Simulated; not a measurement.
# Al2S at 9 levels of theory: results, times and hardware

Al2S has 3 atoms, and is taken here as neutral and with spin multiplicity 5, which need not be its ground state. A run at the RPA@PBE/cc-pVDZ level (54 basis functions) needed 17 s, on 1 thread of an Arm Neoverse V1. Every run below took under a minute.

Neighbour distances: Al–S 2.17 to 2.19 Å. Single points, computed with an electronic-structure code. Settings: cc-pVDZ (54 functions); unrestricted. Each run used 1 thread of an Arm Neoverse V1.

| Method | Energy (hartree) | Correlation energy (hartree) | Wall time | Notes |
| --- | --- | --- | --- | --- |
| PBE | −882.47362 | – | 9.5 s |  |
| B97M-V | −882.68761 | – | 54 s |  |
| r²SCAN | −882.84527 | – | 16 s |  |
| HF | −881.27434 | – | 3.3 s |  |
| B3LYP | −882.95115 | – | 8.0 s |  |
| PBE0 | −882.54429 | – | 4.5 s |  |
| ωB97M-V | −882.82958 | – | 40 s |  |
| B2PLYP | −882.51795 | – | 20 s | 15 frozen orbitals |
| RPA@PBE | −881.60664 | −0.37613 | 17 s | 15 frozen orbitals |

No ratio to PBE is drawn for the higher levels, because of searches for a lower state.

The RPA@PBE run was launched with `dft run in.yaml --threads 1 --pin off --events-out ev --progress --plain --max-ram 2393MiB`.

Each time is the wall time of a single run on a shared host, where other jobs can slow it. The times of the program are those of a development build of December 2026. Unless noted, its times include a search for a lower state from other starts. Results belong to these settings; their convergence is not shown here.
